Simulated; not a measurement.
The cost of calculations on C2H4ClSi

C2H4ClSi (SMILES CC=[Si-]Cl) has 8 atoms, and is taken here with a charge of −1 and with spin multiplicity 1. A run at the CCSD(T)/def2-SVPD level (123 basis functions) needed 11 s, on 2 threads of an Arm Neoverse V2. Every run below took under a minute.

Neighbour distances: Si–Cl 2.28 Å, Si–C 1.76 Å, C–C 1.50 Å, C–H 1.10 to 1.11 Å. Single points, computed with an electronic-structure code. Each run used 2 threads of an Arm Neoverse V2.

Method   Basis                        Energy (hartree)  Correlation energy (hartree)  Wall time  Notes
MP2      def2-TZVPPD (241 functions)  −827.22214        −0.66100                      5.4 s      12 frozen orbitals
CCSD(T)  def2-SVPD (123 functions)    −826.84494        −0.61582                      11 s       12 frozen orbitals

No cost ratio is given, since the runs differ in settings.

Another geometry was used too. Neighbour distances: Si–Cl 2.47 Å, Si–C 1.77 Å, C–C 1.50 Å, C–H 1.09 to 1.10 Å. Single point, computed with an electronic-structure code. Settings: def2-SVPD (123 functions); no search from other starts. r²SCAN-D4 took 1.8 s on 2 threads of an Arm Neoverse V2. Result: energy −827.96626 hartree.

The CCSD(T)/def2-SVPD run was launched with:
    dft run input.yaml --threads 2 --pin off --max-ram 4350MiB --events-out events.jsonl --progress --plain --runs-dir runs

Times are wall-clock times, each measured once on a shared host, where other jobs can slow it. The program was a development build of December 2026, and later builds may differ in speed. Unless noted, its times include a search for a lower state from other starts. The results hold for the settings shown, and need not be converged.
